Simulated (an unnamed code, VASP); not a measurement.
# The cost of calculations on Si17

The system is a supercell of composition Si17. A relaxation of the atoms at the r²SCAN level (17 atoms, 2×2×2 k mesh) needed 17 min in VASP, with 4 MPI ranks on a virtual AMD Turin.

Starting cell: 17 atoms, edges of 7.679 Å, angles of 60°, 18.84 Å³ per atom. Relaxation of the atoms, computed with VASP 6.6.1. Settings: plane waves to 520 eV with PAW (Si); a 2×2×2 k mesh; no spin polarisation. r²SCAN took 17 min with 4 MPI ranks on a virtual AMD Turin. Result: no gap.

The time of r²SCAN includes a first step with PBE, which took 83 s. A busy host probably lengthened the run of r²SCAN.

Starting cell: 17 atoms, edges of 7.679 Å, angles of 60°, 18.84 Å³ per atom. Its atoms' positions may differ from those above. Relaxation of the atoms, computed with the unnamed code. Settings: plane waves to 420 eV with PAW (an earlier set); a 2×2×2 k mesh; no spin polarisation; PBEsol. Result: no gap.

Each step of the r²SCAN run was launched with `mpirun -np 4 vasp_std > vasp.out`.

Each time is the wall time of a single run on a host shared with other jobs, which makes it rough. The 2×2×2 mesh is coarse, and a denser one would cost more. Results belong to these settings; their convergence is not shown here.
